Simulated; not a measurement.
# Timings for CH6BInSSe: LDA, CCSD(T) and more

CH6BInSSe (SMILES [CH3][InH][Se]BS) has 11 atoms, and is taken here as neutral and with spin multiplicity 1. A run at the CCSD(T)/def2-SVP level (134 basis functions) took 24 s, on 4 threads of an Arm Neoverse V1. Every run below took under a minute.

Neighbour distances include: In–Se 2.54 Å, In–C 2.14 Å, B–Se 1.93 Å, B–S 1.78 Å. Single points, computed with an electronic-structure code. Settings: core potential. Each one ran with 4 threads of an Arm Neoverse V1.

| Method | Basis | Energy (hartree) | Correlation energy (hartree) | HOMO–LUMO gap (eV) | Dipole (D) | Wall time | Notes |
| --- | --- | --- | --- | --- | --- | --- | --- |
| LDA | def2-TZVPP (286 functions) | −3050.76387 | – | 3.55 | – | 2.3 s |  |
| BLYP-D4 | def2-TZVPP (286 functions) | −3056.52303 | – | 3.54 | – | 4.2 s |  |
| B97M-V | def2-TZVPP (286 functions) | −3056.03582 | – | 3.99 | – | 19 s |  |
| r²SCAN-D4 | def2-TZVPP (286 functions) | −3056.55239 | – | 4.14 | 1.93 | 9.5 s | also forces |
| CAM-B3LYP-D4 | def2-TZVPP (286 functions) | −3056.63225 | – | 7.39 | – | 7.5 s |  |
| HSE06-D4 | def2-TZVPP (286 functions) | −3056.04726 | – | 4.65 | – | 7.5 s |  |
| PBE0-D4 | def2-TZVPP (286 functions) | −3056.05796 | – | 5.39 | – | 7.0 s |  |
| B2PLYP | def2-TZVPP (286 functions) | −3055.76993 | – | – | – | 12 s | 20 frozen orbitals |
| MP2 | def2-TZVPP (286 functions) | −3053.76426 | −1.02186 | – | – | 7.0 s | 20 frozen orbitals |
| RPA@PBE | def2-TZVPP (286 functions) | −3054.28882 | −1.62148 | – | – | 12 s | 20 frozen orbitals |
| CCSD(T) | def2-SVP (134 functions) | −3052.99298 | −0.76442 | – | – | 24 s | 20 frozen orbitals |

With matching settings and hardware, B2PLYP/def2-TZVPP took about 5.0 times as long as LDA/def2-TZVPP, MP2/def2-TZVPP about 3.0 times and RPA@PBE/def2-TZVPP about 5.2 times. No ratio to LDA/def2-TZVPP is drawn for r²SCAN-D4/def2-TZVPP or CCSD(T)/def2-SVP, since the runs differ in settings.

The CCSD(T)/def2-SVP run was launched with `dft run in.yaml --threads 4 --pin off --events-out ev --progress --plain --max-ram 10444MiB`.

Times are wall-clock times, each measured once on a host shared with other jobs, which makes it rough. The times of the program are those of a development build of December 2026. Unless noted, its times include a search for a lower state from other starts. The results hold for the settings shown, and need not be converged.
